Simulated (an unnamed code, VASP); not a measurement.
# The cost of calculations on ZnF2

The system is a slab of composition ZnF2. A run at the HSE06 level (3 atoms, 6×6×1 k mesh) needed 21 s in the unnamed code, on one NVIDIA H100 GPU and 2 threads of an AMD EPYC 7R13 (Zen 3).

Cell: 3 atoms, edges of 3.117, 3.117 and 27.703 Å, angles of 90°, 90° and 120°. Single points with forces, stress and bands on a path, run with the unnamed code. Settings: no spin polarisation.

| Method | Basis | k mesh | Gap (eV) | Largest force (eV/Å) | Wall time | Hardware | Notes |
| --- | --- | --- | --- | --- | --- | --- | --- |
| PBE | PAW, 420 eV | 12×12×1 | 4.66 | 0.397 | 3.4 s | 2 threads, AMD EPYC 7R13 (Zen 3) |  |
| r²SCAN | PAW, 500 eV | 12×12×1 | 5.41 | 0.003 | 7.5 s | 2 threads, AMD EPYC 7R13 (Zen 3) | also fields on a grid |
| HF | PAW, 420 eV | 6×6×1 | 16.91 | 0.172 | 14 s | 1 × NVIDIA H100 + 2 threads, AMD EPYC 7R13 (Zen 3) | also fields on a grid |
| HSE06 | PAW, 420 eV | 6×6×1 | 7.17 | 0.026 | 21 s | 1 × NVIDIA H100 + 2 threads, AMD EPYC 7R13 (Zen 3) |  |
| PBE0 | PAW, 420 eV | 6×6×1 | 7.93 | 0.015 | 19 s | 1 × NVIDIA H100 + 2 threads, AMD EPYC 7R13 (Zen 3) |  |

No ratio to PBE is drawn for r²SCAN, HSE06 or PBE0, since the runs differ in hardware or settings.

Another structure of this composition, at the start: 3 atoms, edges of 3.176, 3.176 and 27.703 Å, angles of 90°, 90° and 120°. Relaxations of the atoms and part of the cell, computed with the unnamed code. Settings: a 12×12×1 k mesh; no spin polarisation. Hardware for each run: one NVIDIA H100 GPU and 2 threads of an AMD EPYC 7R13 (Zen 3).

| Method | Basis | Gap (eV) | Wall time |
| --- | --- | --- | --- |
| LDA | PAW, 420 eV | 4.62 | 6.5 s |
| r²SCAN | PAW, 500 eV | 5.41 | 6.6 s |

No cost ratio is given, since the runs differ in settings.

Cell: 3 atoms, edges of 3.117, 3.117 and 27.703 Å, angles of 90°, 90° and 120°. Single points with forces and stress, computed with VASP 6.6.1. Settings: no spin polarisation. Hardware for each run: 1 MPI rank on an Intel Xeon.

| Method | Basis | k mesh | Gap (eV) | Largest force (eV/Å) | Notes |
| --- | --- | --- | --- | --- | --- |
| PBE | PAW (F, Zn), 520 eV | 12×12×1 | 4.59 | 0.462 | also fields on a grid |
| r²SCAN | PAW (F, Zn), 580 eV | 12×12×1 | 5.35 | 0.070 | also fields on a grid |
| HF | PAW (F, Zn), 520 eV | 6×6×1 | 16.70 | 0.040 | also fields on a grid |
| HSE06 | PAW (F, Zn), 520 eV | 6×6×1 | 7.06 | 0.114 |  |

r²SCAN, HF and HSE06 include a first step with PBE.

The starting cell is the same as just above. Relaxation of the atoms and part of the cell, run with the unnamed code. Settings: plane waves to 420 eV with PAW; a 6×6×1 k mesh; no spin polarisation. HSE06 took 73 s on one NVIDIA H100 GPU and 2 threads of an AMD EPYC 7R13 (Zen 3). Result: gap 7.11 eV.

Each step of the HSE06 (VASP) run was launched with `mpirun -np 1 vasp_std > vasp.out`.

Times are wall-clock times, each measured once on a shared host, where other jobs can slow it. Other jobs may have used the GPU too. The unnamed code was a development build of December 2026, and later builds may differ in speed. Gaps lie between the cell's highest filled and lowest empty level on the k mesh. The results hold for the settings shown, and need not be converged.
